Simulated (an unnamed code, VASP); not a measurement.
# Ga8Al8As16: results and run times by method

The system is an interface cell of composition Ga8Al8As16. A run at the HSE06 level (32 atoms, 4×4×1 k mesh) finished in 40 s in the unnamed code, on one NVIDIA GB300 GPU and 8 threads of an Arm Neoverse V2.

Cell: 32 atoms, edges of 3.989, 3.989 and 52.640 Å, angles of 90°, 90° and 120°. Single point with forces, populations and analysis of states, computed with the unnamed code. Settings: plane waves to 420 eV with PAW; a 4×4×1 k mesh; no spin polarisation. HSE06 took 40 s on one NVIDIA GB300 GPU and 8 threads of an Arm Neoverse V2. Result: gap 1.54 eV, largest force 0.058 eV/Å.

The cell is the same as above. Single point with forces, stress and fields on a grid, run with VASP 6.6.1. Settings: plane waves to 400 eV with PAW (Al, As, Ga_d); a 6×6×1 k mesh; no spin polarisation; PBEsol. Result: gap 0.69 eV, largest force 0.014 eV/Å.

The HSE06 run was launched with `dft run in.yaml --threads 8 --pin off --max-ram 118750MiB --runs-dir r --events-out ev --progress --plain --backend cuda --devices 0,`.

Each time is the wall time of a single run on a shared host, where other jobs can slow it. Other jobs may have used the GPU too. The times of the unnamed code are those of a development build of December 2026. Gaps lie between the cell's highest filled and lowest empty level on the k mesh. The results hold for the settings shown, and need not be converged.
